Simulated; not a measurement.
CH5BClFSi at 11 levels of theory: results, times and hardware

CH5BClFSi (SMILES BC[SiH](F)Cl) has 10 atoms, and is taken here as neutral and with spin multiplicity 1. A run at the CCSD(T)/def2-TZVPP level (247 basis functions) took 2.1 min, on 4 threads of an Arm Neoverse V2.

Neighbour distances include: Si–Cl 2.04 Å, Si–F 1.59 Å, Si–C 1.86 Å, B–C 1.54 Å. Single points, computed with an electronic-structure code. Each one ran with 4 threads of an Arm Neoverse V2.

Method     Basis                       Energy (hartree)  Correlation energy (hartree)  HOMO–LUMO gap (eV)  Dipole (D)  Wall time  Notes
BLYP-D4    def2-TZVPP (247 functions)  −915.66441        –                             5.04                –           2.2 s
revPBE-D4  def2-TZVPP (247 functions)  −915.52028        –                             5.09                –           2.0 s
B97M-V     def2-TZVPP (247 functions)  −915.49043        –                             5.70                –           9.0 s
r²SCAN-D4  def2-TZVPP (247 functions)  −915.56692        –                             5.70                1.48        4.6 s      also forces
HSE06-D4   def2-TZVPP (247 functions)  −915.23056        –                             6.54                –           4.8 s
PBE0-D4    def2-TZVPP (247 functions)  −915.25397        –                             7.33                –           3.4 s
ωB97X-V    def2-TZVPP (247 functions)  −915.54274        –                             11.90               –           8.0 s
B2PLYP     def2-TZVPP (247 functions)  −915.33797        –                             –                   –           6.5 s      13 frozen orbitals
MP2        def2-QZVPP (461 functions)  −914.48313        −0.90169                      –                   –           22 s       13 frozen orbitals
RPA@PBE    def2-TZVPP (247 functions)  −914.87413        −1.38188                      –                   –           6.0 s      13 frozen orbitals
CCSD(T)    def2-TZVPP (247 functions)  −914.46363        −0.91222                      –                   –           2.1 min    13 frozen orbitals

At the same numerical settings on the same kind of machine, B2PLYP/def2-TZVPP took about 3.0 times as long as BLYP-D4/def2-TZVPP, RPA@PBE/def2-TZVPP about 2.8 times and CCSD(T)/def2-TZVPP about 59 times. No ratio to BLYP-D4/def2-TZVPP is drawn for r²SCAN-D4/def2-TZVPP or MP2/def2-QZVPP, since the runs differ in settings.

Each time is the wall time of a single run on a shared host, where other jobs can slow it. The program was a development build of December 2026, and later builds may differ in speed. Unless noted, its times include a search for a lower state from other starts. Results belong to these settings; their convergence is not shown here.
